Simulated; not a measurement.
# The cost of calculations on Cs2H2

Cs2H2 has 4 atoms, and is taken here as neutral and with spin multiplicity 3, which need not be its ground state. A geometry optimisation at the PBE0-D4/def2-TZVP level (70 basis functions) needed 36 s, on 4 threads of an Arm Neoverse V2.

Neighbour distances at the start: Cs–Cs 4.24 Å, Cs–H 2.73 Å. Geometry optimisation, computed with an electronic-structure code. Settings: def2-TZVP (70 functions); unrestricted; no search from other starts; core potential. PBE0-D4 took 36 s on 4 threads of an Arm Neoverse V2. Result: energy −41.45926 hartree, dipole 0.90 D.

The geometry is the same as at the start above. Single point with forces, computed with an electronic-structure code. Settings: def2-mTZVP (64 functions); unrestricted; no search from other starts; density fitting; core potential. B3LYP-D4 took 1.2 s on 4 threads of an Arm Neoverse V2. Result: energy −41.39021 hartree.

The PBE0-D4/def2-TZVP run was launched with `dft run in.yaml --threads 4 --pin off --events-out ev --progress --plain --max-ram 3916MiB`.

Times are wall-clock times, each measured once on a shared host, where other jobs can slow it. The times of the program are those of a development build of December 2026. The results hold for the settings shown, and need not be converged.
